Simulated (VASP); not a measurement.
# Mn3Ag2O8: results and run times by method

The system is a crystal of composition Mn3Ag2O8. A run at the r²SCAN+U level (13 atoms, 5×5×5 k mesh) needed 52 min in VASP, with 1 MPI rank on an AMD EPYC (Zen 5).

Cell: 13 atoms, space group C2/m, edges of 5.751, 6.074 and 4.884 Å, angles of 72.9°, 90° and 118.3°, 10.89 Å³ per atom. Single point with forces, stress and fields on a grid, computed with VASP 6.6.1. Settings: plane waves to 660 eV with PAW (Ag, Mn_pv, O); a 5×5×5 k mesh; no spin polarisation. r²SCAN+U (U = 1.94 eV on Mn) took 52 min with 1 MPI rank on an AMD EPYC (Zen 5). Result: no gap, pressure 5.5 GPa, largest force 2.421 eV/Å.

The forces show that the atoms are well away from equilibrium. The time of r²SCAN+U includes a first step with PBE, which took 12 min.

Another cell: 13 atoms, space group C2/m, edges of 5.770, 6.094 and 4.900 Å, angles of 72.9°, 90° and 118.3°, 11.00 Å³ per atom. Single point with forces, stress and fields on a grid, computed with VASP 6.6.1. Settings: plane waves to 600 eV with PAW (Ag, Mn_pv, O); a 5×5×5 k mesh; no spin polarisation. LDA took 11 min with 1 MPI rank on an AMD EPYC (Zen 5). Result: no gap, pressure −6.1 GPa, largest force 2.696 eV/Å.

The forces show that the atoms are well away from equilibrium.

Each step of the r²SCAN+U run was launched with `mpirun -np 1 vasp_std > vasp.out`.

Each time is the wall time of a single run on a shared host, where other jobs can slow it. The results hold for the settings shown, and need not be converged.
